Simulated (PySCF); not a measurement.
# C4H4FOS2: results and run times by method

C4H4FOS2 (SMILES CO[c+]1scc(F)s1) has 12 atoms, and is taken here with a charge of +1 and with spin multiplicity 1. An NMR calculation at the PBE0/6-311+G(2d,p) level (256 basis functions) took 39 s in PySCF, on 1 thread of an Intel Xeon Platinum 8488C (Sapphire Rapids).

Neighbour distances include: C–S 1.72 to 1.76 Å, C–F 1.31 Å, C–O 1.29 to 1.43 Å, C–C 1.34 Å. NMR calculations, computed with PySCF 2.14.0 (with in-house routines). Settings: density fitting. Each one ran with 1 thread of an Intel Xeon Platinum 8488C (Sapphire Rapids).

| Method | Basis | Mean C shielding (ppm) | Mean H shielding (ppm) | HOMO–LUMO gap (eV) | Wall time | Notes |
| --- | --- | --- | --- | --- | --- | --- |
| BP86 | STO-3G (52 functions) | 121.4 | 27.87 | 3.46 | 9.0 s | also fields on a grid |
| HSE06 | ANO-RCC-VDZP (140 functions) | 48.9 | 26.30 | 4.41 | 94 s | also field gradients and a triplet excitation |
| PBE0 | 6-311+G(2d,p) (256 functions) | 47.8 | 26.57 | 5.16 | 39 s | also field gradients |

No ratio to BP86/STO-3G is drawn for HSE06/ANO-RCC-VDZP or PBE0/6-311+G(2d,p), since the runs differ in settings.

Each time is the wall time of a single run on a shared host, where other jobs can slow it. Results belong to these settings; their convergence is not shown here.
